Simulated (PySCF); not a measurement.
# C7H8O2: results and run times by method

C7H8O2 (SMILES CC(=O)C1C(=O)C=C1C) has 17 atoms, and is taken here as neutral and with spin multiplicity 1. An NMR calculation at the PBE0/pcSseg-1 level (193 basis functions) took 21 s in PySCF, on 1 thread of an Intel Xeon Gold 6455B. Every run below took under a minute.

Neighbour distances: C–O 1.19 to 1.21 Å, C–C 1.35 to 1.57 Å, C–H 1.07 to 1.09 Å. NMR calculation, run with PySCF 2.14.0 (with in-house routines). Settings: pcSseg-1 (193 functions); density fitting; continuum solvent, chloroform. PBE0 took 21 s on 1 thread of an Intel Xeon Gold 6455B. Result: mean C shielding 62.9 ppm, mean H shielding 28.45 ppm, HOMO–LUMO gap 5.74 eV.

Another geometry was used too. Neighbour distances: C–O 1.19 to 1.20 Å, C–C 1.35 to 1.56 Å, C–H 1.08 to 1.09 Å. Single point, computed with PySCF 2.14.0 (with in-house routines). Settings: cc-pVDZ (166 functions); density fitting; continuum solvent, chloroform. OPBE took 10 s on 1 thread of an Intel Xeon Gold 6455B. Result: energy −421.83085 hartree, HOMO–LUMO gap 3.20 eV, dipole 3.02 D.

Times are wall-clock times, each measured once on a host shared with other jobs, which makes it rough. Results belong to these settings; their convergence is not shown here.
